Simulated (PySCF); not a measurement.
# How long does HSE06 take for C3H8FSi?

C3H8FSi (SMILES [CH2][Si](C)(C)F) has 13 atoms, and is taken here as neutral and with spin multiplicity 2. A run at the HSE06/def2-TZVP level (209 basis functions) needed 34 s in PySCF, on 1 thread of an Arm Neoverse V1.

Neighbour distances: Si–F 1.64 Å, Si–C 1.85 to 1.87 Å, C–H 1.10 Å. Single points, run with PySCF 2.14.0 (with in-house routines). Settings: def2-TZVP (209 functions); unrestricted; density fitting. Each run used 1 thread of an Arm Neoverse V1.

| Method | Energy (hartree) | Dipole (D) | Wall time |
| --- | --- | --- | --- |
| OPBE | −508.45608 | 1.86 | 23 s |
| PBE-D3(BJ) | −508.19703 | 1.86 | 23 s |
| TPSS-D3(BJ) | −508.67330 | 1.83 | 42 s |
| HSE06 | −508.27737 | 1.95 | 34 s |
| PBE0-D3(BJ) | −508.25077 | 1.95 | 18 s |
| ωB97X-D3(BJ) | −508.71381 | 1.93 | 22 s |

On like hardware and at like settings, PBE0-D3(BJ) took about 0.79 times as long as PBE-D3(BJ). A ratio under one can come from fewer iterations or a quieter host. No ratio to PBE-D3(BJ) is drawn for TPSS-D3(BJ), since the runs differ in settings.

Each time is the wall time of a single run on a shared host, where other jobs can slow it. Results belong to these settings; their convergence is not shown here.
